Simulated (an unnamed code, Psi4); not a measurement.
# What CCSD(T) cost for GeBrCl3

GeBrCl3 (SMILES [Cl][Ge]([Cl])([Cl])[Br]) has 5 atoms, and is taken here as neutral and with spin multiplicity 1. A run at the CCSD(T)/def2-TZVPP level (222 basis functions) finished in 3.5 min in the unnamed code, on 4 threads of an Arm Neoverse V2.

Neighbour distances: Ge–Br 2.27 Å, Ge–Cl 2.12 Å. Single points, run with the unnamed code. Hardware for each run: 4 threads of an Arm Neoverse V2.

| Method | Basis | Energy (hartree) | Correlation energy (hartree) | HOMO–LUMO gap (eV) | Dipole (D) | Wall time | Notes |
| --- | --- | --- | --- | --- | --- | --- | --- |
| LDA | def2-TZVPP (222 functions) | −6020.82043 | – | 4.34 | – | 1.3 s |  |
| revPBE-D4 | def2-TZVPP (222 functions) | −6031.36101 | – | 4.54 | – | 2.4 s |  |
| B97M-V | def2-TZVPP (222 functions) | −6030.77511 | – | 5.27 | – | 10 s |  |
| r²SCAN-D4 | def2-TZVPP (222 functions) | −6031.87319 | – | 5.05 | 0.32 | 7.0 s | also forces |
| HSE06-D4 | def2-TZVPP (222 functions) | −6030.96222 | – | 6.00 | – | 5.5 s |  |
| PBE0-D4 | def2-TZVPP (222 functions) | −6030.97984 | – | 6.77 | – | 5.0 s |  |
| r²SCANh-D4 | def2-TZVPP (222 functions) | −6031.86079 | – | 5.88 | – | 9.0 s |  |
| B2PLYP | def2-TZVPP (222 functions) | −6030.84303 | – | – | – | 7.5 s | 33 frozen orbitals |
| MP2 | def2-QZVPP (388 functions) | −6028.35303 | −1.71665 | – | – | 22 s | 33 frozen orbitals |
| RPA@PBE | def2-TZVPP (222 functions) | −6028.09582 | −1.66905 | – | – | 5.5 s | 33 frozen orbitals |
| CCSD(T) | def2-TZVPP (222 functions) | −6027.67212 | −1.16453 | – | – | 3.5 min | 33 frozen orbitals |

At the same numerical settings on the same kind of machine, B2PLYP/def2-TZVPP took about 5.8 times as long as LDA/def2-TZVPP, RPA@PBE/def2-TZVPP about 4.2 times and CCSD(T)/def2-TZVPP about 160 times. No ratio to LDA/def2-TZVPP is drawn for r²SCAN-D4/def2-TZVPP or MP2/def2-QZVPP, since the runs differ in settings.

Neighbour distances: Ge–Br 2.27 Å, Ge–Cl 2.12 Å. Single points, run with Psi4 1.11. Settings: density fitting. Each one ran with 2 threads of an Intel Xeon 6975P-C (Granite Rapids).

| Method | Basis | Energy (hartree) | Correlation energy (hartree) | HOMO–LUMO gap (eV) | Dipole (D) | Notes |
| --- | --- | --- | --- | --- | --- | --- |
| PBE-D4 | def2-TZVPP (222 functions) | −6030.72766 | – | 4.49 | 0.32 |  |
| r²SCAN-D4 | def2-TZVPP (222 functions) | −6031.87300 | – | 5.05 | 0.32 |  |
| ωB97M-V | def2-TZVPP (222 functions) | −6031.66340 | – | 11.05 | 0.31 |  |
| MP2 | def2-QZVPP (388 functions) | −6028.35232 | −1.71615 | – | – | 33 frozen orbitals; density fitting for correlation |

No ratio to PBE-D4/def2-TZVPP is drawn for r²SCAN-D4/def2-TZVPP, ωB97M-V/def2-TZVPP or MP2/def2-QZVPP, since the runs differ in settings.

The CCSD(T)/def2-TZVPP run was launched with `dft run in.yaml --threads 4 --pin off --events-out ev --progress --plain --max-ram 10444MiB`.

Times are wall-clock times, each measured once on a host shared with other jobs, which makes it rough. The times of the unnamed code are those of a development build of December 2026. Unless noted, its times include a search for a lower state from other starts. Results belong to these settings; their convergence is not shown here.
